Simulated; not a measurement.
# The cost of calculations on CH6OZn

CH6OZn has 9 atoms, and is taken here as neutral and with spin multiplicity 1. A run at the CCSD(T)/def2-TZVPP level (210 basis functions) took 62 s, on 4 threads of a virtual AMD Turin. Every run below took under five minutes.

Neighbour distances include: Zn–O 1.78 Å, Zn–C 2.15 Å, Zn–H 1.60 to 1.75 Å, O–H 0.96 Å. The geometry comes from a search for a transition state. Single points, computed with an electronic-structure code. Hardware for each run: 4 threads of a virtual AMD Turin.

| Method | Basis | Energy (hartree) | Correlation energy (hartree) | HOMO–LUMO gap (eV) | Wall time | Notes |
| --- | --- | --- | --- | --- | --- | --- |
| LDA | def2-TZVPP (210 functions) | −1892.46649 | – | – | 1.5 s |  |
| PBE-D4 | def2-TZVPP (210 functions) | −1895.90053 | – | – | 1.8 s |  |
| B97M-V | def2-TZVPP (210 functions) | −1895.92468 | – | – | 6.5 s |  |
| r²SCAN-D4 | def2-TZVPP (210 functions) | −1896.22988 | – | – | 2.8 s |  |
| HF | STO-3G (34 functions) | −1871.79024 | – | – | 0.45 s |  |
| B3LYP-D4 | def2-TZVPP (210 functions) | −1896.36842 | – | – | 2.5 s |  |
| PBE0-D4 | def2-TZVPP (210 functions) | −1895.92235 | – | 6.32 | 2.4 s |  |
| ωB97M-V | def2-TZVPP (210 functions) | −1896.13975 | – | – | 5.5 s |  |
| B2PLYP | def2-TZVPP (210 functions) | −1895.92784 | – | – | 4.5 s | 11 frozen orbitals |
| MP2 | def2-QZVPP (394 functions) | −1895.07076 | −1.05832 | – | 15 s | 11 frozen orbitals |
| RPA@PBE | def2-TZVPP (210 functions) | −1895.32192 | −1.42371 | – | 3.9 s | 11 frozen orbitals |
| CCSD(T) | def2-TZVPP (210 functions) | −1894.95895 | −0.99580 | – | 62 s | 11 frozen orbitals |

On like hardware and at like settings, B2PLYP/def2-TZVPP took about 2.5 times as long as PBE-D4/def2-TZVPP, RPA@PBE/def2-TZVPP about 2.2 times and CCSD(T)/def2-TZVPP about 34 times. No ratio to PBE-D4/def2-TZVPP is drawn for MP2/def2-QZVPP, since the runs differ in settings.

The CCSD(T)/def2-TZVPP run was launched with `dft run in.yaml --threads 4 --pin off --events-out ev --progress --plain --max-ram 9574MiB`.

Times are wall-clock times, each measured once on a host shared with other jobs, which makes it rough. The program was a development build of December 2026, and later builds may differ in speed. Unless noted, its times include a search for a lower state from other starts. The results hold for the settings shown, and need not be converged.
